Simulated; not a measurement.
# Ge6Si14 at 2 levels of theory: results, times and hardware

The system is an interface cell of composition Ge6Si14. A run at the HSE06 level (20 atoms, 4×3×1 k mesh) finished in 74 s, on 7 threads of an Arm Neoverse V2. Every run below took under five minutes.

Cell: 20 atoms, edges of 3.842, 5.433 and 19.652 Å, angles of 90°. Single point with forces, populations and analysis of states, run with an electronic-structure code. Settings: plane waves to 420 eV with PAW; a 4×3×1 k mesh; no spin polarisation. HSE06 took 74 s on 7 threads of an Arm Neoverse V2. Result: gap 0.48 eV, largest force 0.235 eV/Å.

Another structure of this composition, at the start: 20 atoms, edges of 3.842, 5.433 and 19.658 Å, angles of 90°. Relaxation of the atoms and part of the cell, run with an electronic-structure code. Further output: populations. Settings: plane waves to 420 eV with PAW; a 6×4×1 k mesh; no spin polarisation. PBEsol took 38 s on 7 threads of an Arm Neoverse V2. Result: no gap.

The HSE06 run was launched with `dft run in.yaml --threads 7 --pin off --max-ram 13300MiB --runs-dir r --events-out ev --progress --plain`.

Each time is the wall time of a single run on a shared host, where other jobs can slow it. The program was a development build of December 2026, and later builds may differ in speed. Gaps lie between the cell's highest filled and lowest empty level on the k mesh. The results hold for the settings shown, and need not be converged.
